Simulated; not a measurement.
# Cu15Ga16Se31: results and run times by method

The system is a supercell of composition Cu15Ga16Se31. A run at the HSE06 level (62 atoms, 1×1×1 shifted k mesh) finished in 3.8 min, on one NVIDIA H100 GPU and 4 threads of an AMD EPYC 7R13 (Zen 3).

Cell: 62 atoms, edges of 11.140, 11.140 and 11.071 Å, angles of 90°, 22.16 Å³ per atom. Single point with forces, populations and analysis of states, computed with an electronic-structure code. Settings: plane waves to 420 eV with PAW; a 1×1×1 shifted k mesh; spin-polarised; symmetry off. HSE06 took 3.8 min on one NVIDIA H100 GPU and 4 threads of an AMD EPYC 7R13 (Zen 3). Result: largest force 0.500 eV/Å.

At one k point in this cell, the results of HSE06 may be off. The forces show that the atoms are well away from equilibrium.

Starting cell: 62 atoms, edges of 11.140, 11.140 and 11.071 Å, angles of 90°, 22.16 Å³ per atom. Its atoms' positions may differ from those above. Relaxation of the atoms, run with an electronic-structure code. Further output: populations. Settings: plane waves to 420 eV with PAW; a 1×1×1 shifted k mesh; spin-polarised; symmetry off. PBEsol took 25 s on one NVIDIA H100 GPU and 4 threads of an AMD EPYC 7R13 (Zen 3). Result: gap 0.04 eV, net moment 0.85 μB.

The HSE06 run was launched with `dft run in.yaml --threads 4 --pin off --max-ram 61750MiB --runs-dir r --events-out ev --progress --plain --backend cuda --devices 0, --max-vram 37GiB`.

Times are wall-clock times, each measured once on a host shared with other jobs, which makes it rough. Other jobs may have used the GPU too. The times of the program are those of a development build of December 2026. With spin, its times can include a search for a lower state. Gaps lie between the cell's highest filled and lowest empty level on the k mesh. Results belong to these settings; their convergence is not shown here.
